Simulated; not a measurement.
The cost of calculations on TcNH2O3

TcNH2O3 has 7 atoms, and is taken here with a charge of +1 and with spin multiplicity 2. A run at the PBE0-D4/def2-TZVP level (176 basis functions) needed 5.5 s, on 4 threads of an Arm Neoverse V2, building on an earlier run. Every run below took under ten seconds.

Neighbour distances: Tc–O 1.69 to 1.70 Å, Tc–N 1.91 Å, N–H 1.02 Å. Single points, run with an electronic-structure code. Settings: def2-TZVP (176 functions); unrestricted; no search from other starts; core potential; started from an earlier run. Hardware for each run: 4 threads of an Arm Neoverse V2.

Method     Energy (hartree)  Wall time
PBE-D4     −362.05595        4.2 s
r²SCAN-D4  −362.19381        7.0 s
PBE0-D4    −361.92700        5.5 s

No ratio to PBE-D4 is drawn for r²SCAN-D4 or PBE0-D4, because of a start from an earlier run.

The PBE0-D4 run was launched with:
    dft run in.yaml --threads 4 --pin off --events-out ev --progress --plain --max-ram 3916MiB

Times are wall-clock times, each measured once on a shared host, where other jobs can slow it. The program was a development build of December 2026, and later builds may differ in speed. Results belong to these settings; their convergence is not shown here.
